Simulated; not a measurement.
# How long does PBE0 take for C2H10B2?

C2H10B2 has 14 atoms, and is taken here with a charge of −1 and with spin multiplicity 2. A run at the PBE0-D4/def2-TZVPD level (238 basis functions) needed 11 s, on 4 threads of an Arm Neoverse V2, building on an earlier run. Every run below took under a minute.

Neighbour distances: B–C 1.58 Å, B–B 1.81 Å, C–H 1.10 Å, B–H 1.21 to 1.33 Å. Single points, computed with an electronic-structure code. Settings: def2-TZVPD (238 functions); unrestricted; no search from other starts; started from an earlier run. Each one ran with 4 threads of an Arm Neoverse V2.
- PBE-D4: 8.5 s; energy −131.74285 hartree
- r²SCAN-D4: 19 s; energy −131.85555 hartree
- PBE0-D4: 11 s; energy −131.77541 hartree

No ratio to PBE-D4 is drawn for r²SCAN-D4 or PBE0-D4, because of a start from an earlier run. The highest filled level lies above zero in at least one run, where the extra charge is then held only by the finite basis.

The PBE0-D4 run was launched with `dft run in.yaml --threads 4 --pin off --events-out ev --progress --plain --max-ram 3916MiB`.

Each time is the wall time of a single run on a shared host, where other jobs can slow it. The times of the program are those of a development build of December 2026. The results hold for the settings shown, and need not be converged.
